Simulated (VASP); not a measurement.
# Zr3Au: results and run times by method

The system is a crystal of composition Zr3Au. A relaxation of cell and atoms at the r²SCAN level (8 atoms, 6×6×6 k mesh) needed 10 min in VASP, with 4 MPI ranks on an Intel Xeon Platinum 8259CL (Cascade Lake).

Starting cell: 8 atoms, space group Pm-3n, edges of 5.486 Å, angles of 90°, 20.64 Å³ per atom. Relaxations of cell and atoms, computed with VASP 6.6.1. Settings: no spin polarisation.

| Method | Basis | k mesh | Relaxed volume (Å³/atom) | Gap (eV) | Wall time | Hardware |
| --- | --- | --- | --- | --- | --- | --- |
| PBEsol | PAW (Au, Zr_sv), 500 eV | 4×4×4 | 20.22 | none | 3.6 min | 1 MPI rank, AMD EPYC (Zen 5) |
| r²SCAN | PAW (Au, Zr_sv), 600 eV | 6×6×6 | 20.90 | none | 10 min | 4 MPI ranks, Intel Xeon Platinum 8259CL (Cascade Lake) |

No ratio is drawn from the two times, since the runs differ in hardware and settings. The time of r²SCAN includes a first step with PBE, which took 61 s.

Each step of the r²SCAN run was launched with `mpirun -np 4 vasp_std > vasp.out`.

Times are wall-clock times, each measured once on a shared host, where other jobs can slow it. The results hold for the settings shown, and need not be converged.
